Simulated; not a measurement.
# How long does r²SCAN take for BaPd2As2?

The system is a crystal of composition BaPd2As2. A run at the r²SCAN level (5 atoms, 12×12×12 k mesh) finished in 2.7 min, on 2 threads of an Arm Neoverse V2. Every run below took under five minutes.

Cell: 5 atoms, space group I4/mmm, edges of 6.200 Å, angles of 137.2°, 137.2° and 62.1°, 21.73 Å³ per atom. Single points with forces, stress, bands on a path, DOS, Bader charges and populations, run with an electronic-structure code. Settings: a 12×12×12 k mesh; no spin polarisation. Each one ran with 2 threads of an Arm Neoverse V2.

| Method | Basis | Gap (eV) | Pressure (GPa) | Largest force (eV/Å) | Wall time | Notes |
| --- | --- | --- | --- | --- | --- | --- |
| LDA | PAW, 420 eV | none | −6.9 | 0.384 | 98 s | also fields on a grid |
| PBE | PAW, 420 eV | none | 0.0 | 0.002 | 96 s | also fields on a grid |
| r²SCAN | PAW, 500 eV | none | −1.6 | 0.070 | 2.7 min |  |

No ratio to PBE is drawn for r²SCAN, since the runs differ in settings.

The r²SCAN run was launched with `dft run input.yaml --threads 2 --pin off --max-ram 5120MiB --backend cpu --events-out ev --progress --plain --runs-dir out`.

Times are wall-clock times, each measured once on a host shared with other jobs, which makes it rough. The program was a development build of December 2026, and later builds may differ in speed. Results belong to these settings; their convergence is not shown here.
